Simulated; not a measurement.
# How long does CCSD(T) take for Ge2SiH7Cl?

Ge2SiH7Cl (SMILES [Cl][GeH2][SiH2][GeH3]) has 11 atoms, and is taken here as neutral and with spin multiplicity 1. A run at the CCSD(T)/def2-SVP level (135 basis functions) needed 60 s, on 2 threads of an Intel Xeon at 2.5 GHz (Skylake/Cascade Lake). Every run below took under five minutes.

Neighbour distances: Ge–Cl 2.20 Å, Ge–Si 2.40 Å, Ge–H 1.54 Å, Si–H 1.49 Å. Single points, run with an electronic-structure code. Each run used 2 threads of an Intel Xeon at 2.5 GHz (Skylake/Cascade Lake).
- MP2 (def2-TZVPP, 278 functions; 28 frozen orbitals): 36 s; energy −4904.14762 hartree, correlation energy −0.83739 hartree
- CCSD(T) (def2-SVP, 135 functions; 28 frozen orbitals): 60 s; energy −4903.28902 hartree, correlation energy −0.76890 hartree

No cost ratio is given, since the runs differ in settings.

Another geometry was used too. Neighbour distances: Ge–Cl 2.11 Å, Ge–Si 2.34 to 2.36 Å, Ge–H 1.50 to 1.53 Å, Si–H 1.47 Å. Single point, computed with an electronic-structure code. Settings: def2-SVP (135 functions); no search from other starts. r²SCAN-D4 took 11 s on 2 threads of an Intel Xeon at 2.5 GHz (Skylake/Cascade Lake). Result: energy −4907.11593 hartree, HOMO–LUMO gap 6.13 eV.

The CCSD(T)/def2-SVP run was launched with `dft run input.yaml --threads 2 --pin off --max-ram 5220MiB --events-out events.jsonl --progress --plain --runs-dir runs`.

Times are wall-clock times, each measured once on a host shared with other jobs, which makes it rough. The program was a development build of December 2026, and later builds may differ in speed. Unless noted, its times include a search for a lower state from other starts. The results hold for the settings shown, and need not be converged.
